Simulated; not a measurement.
Timings for BN2H2ClF: r²SCAN, MP2 and more

BN2H2ClF (SMILES [NH]NB(F)Cl) has 7 atoms, and is taken here as neutral and with spin multiplicity 2. A run at the MP2/def2-TZVPP level (194 basis functions) needed 3.6 s, on 2 threads of an Arm Neoverse V2. Every run below took under a minute.

Neighbour distances include: B–Cl 1.76 Å, B–F 1.32 Å, N–N 1.33 Å, B–N 1.42 Å. Single points, run with an electronic-structure code. Settings: unrestricted. Each run used 2 threads of an Arm Neoverse V2.

Method   Basis                       Energy (hartree)  Correlation energy (hartree)  Dipole (D)  Wall time  Notes
PBE0     def2-TZVPD (215 functions)  −695.38536        –                             0.57        6.9 s      also forces
MP2      def2-TZVPP (194 functions)  −694.80053        −0.91015                      –           3.6 s      9 frozen orbitals
CCSD(T)  def2-SVP (84 functions)     −694.20521        −0.75409                      –           11 s       9 frozen orbitals

No ratio to PBE0/def2-TZVPD is drawn for MP2/def2-TZVPP or CCSD(T)/def2-SVP, since the runs differ in settings.

Another geometry was used too. Neighbour distances include: B–Cl 1.70 Å, B–F 1.34 Å, N–N 1.32 Å, B–N 1.42 Å. Single point, run with an electronic-structure code. Settings: def2-SVP (84 functions); unrestricted; no search from other starts. r²SCAN-D4 took 1.9 s on 2 threads of an Arm Neoverse V2. Result: energy −695.20191 hartree.

The MP2/def2-TZVPP run was launched with:
    dft run input.yaml --threads 2 --pin off --max-ram 4350MiB --events-out events.jsonl --progress --plain --runs-dir runs

Times are wall-clock times, each measured once on a host shared with other jobs, which makes it rough. The program was a development build of December 2026, and later builds may differ in speed. Unless noted, its times include a search for a lower state from other starts. Results belong to these settings; their convergence is not shown here.
